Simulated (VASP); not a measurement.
# Ca3NTe: results and run times by method

The system is a crystal of composition Ca3NTe. A run at the r²SCAN+SOC level (5 atoms, 6×6×6 k mesh) took 20 min in VASP, with 1 MPI rank on an AMD EPYC (Zen 5).

Cell: 5 atoms, space group Pm-3m, edges of 4.901 Å, angles of 90°, 23.55 Å³ per atom. Single point with fields on a grid, run with VASP 6.6.1. Settings: plane waves to 600 eV with PAW (Ca_sv, N, Te); a 7×7×7 k mesh; no spin polarisation. PBE took 61 s with 1 MPI rank on an Intel Xeon. Result: no gap, pressure −0.3 GPa.

Another cell: 5 atoms, space group Pm-3m, edges of 4.725 Å, angles of 90°, 21.09 Å³ per atom. Single point with populations, computed with VASP 6.6.1. Settings: plane waves to 660 eV with PAW (Ca_sv, N, Te); a 6×6×6 k mesh; noncollinear spin. r²SCAN+SOC took 20 min with 1 MPI rank on an AMD EPYC (Zen 5). Result: pressure 5.6 GPa.

The time of r²SCAN+SOC includes a first step with PBE, which took 4.1 min.

Each step of the r²SCAN+SOC run was launched with `mpirun -np 1 vasp_ncl > vasp.out`.

Times are wall-clock times, each measured once on a shared host, where other jobs can slow it. The results hold for the settings shown, and need not be converged.
